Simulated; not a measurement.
# CH6N2: results and run times by method

CH6N2 (SMILES N.[CH-]=[NH2+]) has 9 atoms, and is taken here as neutral and with spin multiplicity 1. A run at the r²SCAN-D4/def2-SVP level (72 basis functions) needed 4.2 s, on 1 thread of an AMD EPYC (Zen 3). Every run below took under ten seconds.

Neighbour distances: C–N 1.33 Å, N–H 1.01 to 1.02 Å, C–H 1.11 Å. No bond of normal length joins CH3N and NH3, which come within 2.05 Å. Single points, run with an electronic-structure code. Each one ran with 1 thread of an AMD EPYC (Zen 3).

| Method | Basis | Energy (hartree) | Wall time | Notes |
| --- | --- | --- | --- | --- |
| r²SCAN-D4 | def2-SVP (72 functions) | −150.90380 | 4.2 s | no search from other starts |
| HF | STO-3G (21 functions) | −148.20857 | 0.69 s |  |

No ratio is drawn from the two times, since the runs differ in settings.

The r²SCAN-D4/def2-SVP run was launched with `dft run input.yaml --threads 1 --pin off --max-ram 2610MiB --events-out events.jsonl --progress --plain --runs-dir runs`.

Each time is the wall time of a single run on a shared host, where other jobs can slow it. The times of the program are those of a development build of December 2026. Unless noted, its times include a search for a lower state from other starts. Results belong to these settings; their convergence is not shown here.
